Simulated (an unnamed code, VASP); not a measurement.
# Mo19Re: results and run times by method

The system is a slab of composition Mo19Re. A relaxation of the atoms at the r²SCAN+rVV10 level (20 atoms, 5×5×1 k mesh) took 13 min in the unnamed code, on 4 threads of an Intel Xeon at 2.5 GHz (Skylake/Cascade Lake).

Starting cell: 20 atoms, edges of 5.445, 5.445 and 20.891 Å, angles of 90°, 90° and 109.5°. Relaxation of the atoms, computed with the unnamed code. Settings: plane waves to 500 eV with PAW (an earlier set); a 5×5×1 k mesh; no spin polarisation. r²SCAN+rVV10 took 13 min on 4 threads of an Intel Xeon at 2.5 GHz (Skylake/Cascade Lake). Result: no gap.

Another structure of this composition: 20 atoms, edges of 5.474, 5.474 and 20.939 Å, angles of 90°, 90° and 109.5°. Single point with forces, stress and fields on a grid, run with VASP 6.6.1. Settings: plane waves to 520 eV with PAW (Mo_sv, Re); a 5×5×1 k mesh; no spin polarisation; PBE. Result: no gap, largest force 0.033 eV/Å.

The r²SCAN+rVV10 run was launched with `dft run input.yaml --threads 4 --pin off --max-ram 12288MiB --backend cpu --events-out ev --progress --plain --runs-dir out`.

Each time is the wall time of a single run on a shared host, where other jobs can slow it. The times of the unnamed code are those of a development build of December 2026. Results belong to these settings; their convergence is not shown here.
